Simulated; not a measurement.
# The cost of calculations on C2H7ClGe

C2H7ClGe has 11 atoms, and is taken here with a charge of −1 and with spin multiplicity 2. A run at the PBE0-D4/def2-TZVPD level (237 basis functions) took 26 s, on 2 threads of an Arm Neoverse V1, building on an earlier run. Every run below took under a minute.

Neighbour distances: Ge–Cl 2.18 Å, Ge–C 1.94 Å, Ge–H 1.54 Å, C–H 1.10 Å. Single points, computed with an electronic-structure code. Settings: def2-TZVPD (237 functions); unrestricted; no search from other starts; started from an earlier run. Each run used 2 threads of an Arm Neoverse V1.

| Method | Energy (hartree) | Wall time |
| --- | --- | --- |
| PBE-D4 | −2617.08337 | 17 s |
| r²SCAN-D4 | −2617.60477 | 53 s |
| PBE0-D4 | −2617.18749 | 26 s |

No ratio to PBE-D4 is drawn for r²SCAN-D4 or PBE0-D4, because of a start from an earlier run. The highest filled level lies above zero in at least one run, where the extra charge is then held only by the finite basis.

The PBE0-D4 run was launched with `dft run in.yaml --threads 2 --pin off --events-out ev --progress --plain --max-ram 4352MiB`.

Each time is the wall time of a single run on a shared host, where other jobs can slow it. The program was a development build of December 2026, and later builds may differ in speed. The results hold for the settings shown, and need not be converged.
